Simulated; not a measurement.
# Timings for GaHOF2: PBE, CCSD(T) and more

GaHOF2 has 5 atoms, and is taken here with a charge of +1 and with spin multiplicity 2. A run at the CCSD(T)/def2-TZVPP level (155 basis functions) finished in 2.1 min, on 4 threads of an Arm Neoverse V1. Every run below took under five minutes.

Neighbour distances: Ga–F 1.73 to 1.74 Å, Ga–O 1.76 Å, O–H 0.96 Å. Single points, run with an electronic-structure code. Settings: unrestricted. Each run used 4 threads of an Arm Neoverse V1.

| Method | Basis | Energy (hartree) | Correlation energy (hartree) | Wall time | Notes |
| --- | --- | --- | --- | --- | --- |
| PBE-D4 | def2-TZVPP (155 functions) | −2199.60068 | – | 14 s |  |
| r²SCAN-D4 | def2-TZVPP (155 functions) | −2200.02403 | – | 46 s |  |
| B3LYP-D4 | def2-TZVPP (155 functions) | −2200.19023 | – | 13 s |  |
| PBE0-D4 | def2-TZVPP (155 functions) | −2199.61725 | – | 10 s |  |
| ωB97M-V | def2-TZVPP (155 functions) | −2199.96445 | – | 27 s |  |
| B2PLYP | def2-TZVPP (155 functions) | −2199.62546 | – | 9.0 s | 12 frozen orbitals |
| MP2 | def2-QZVPP (290 functions) | −2198.66486 | −1.20654 | 18 s | 12 frozen orbitals |
| CCSD(T) | def2-TZVPP (155 functions) | −2198.33309 | −0.92960 | 2.1 min | 12 frozen orbitals |

No ratio to PBE-D4/def2-TZVPP is drawn for the higher levels, because of different settings or searches for a lower state.

The CCSD(T)/def2-TZVPP run was launched with `dft run in.yaml --threads 4 --pin off --events-out ev --progress --plain --max-ram 10444MiB`.

Each time is the wall time of a single run on a shared host, where other jobs can slow it. The times of the program are those of a development build of December 2026. Unless noted, its times include a search for a lower state from other starts. Results belong to these settings; their convergence is not shown here.
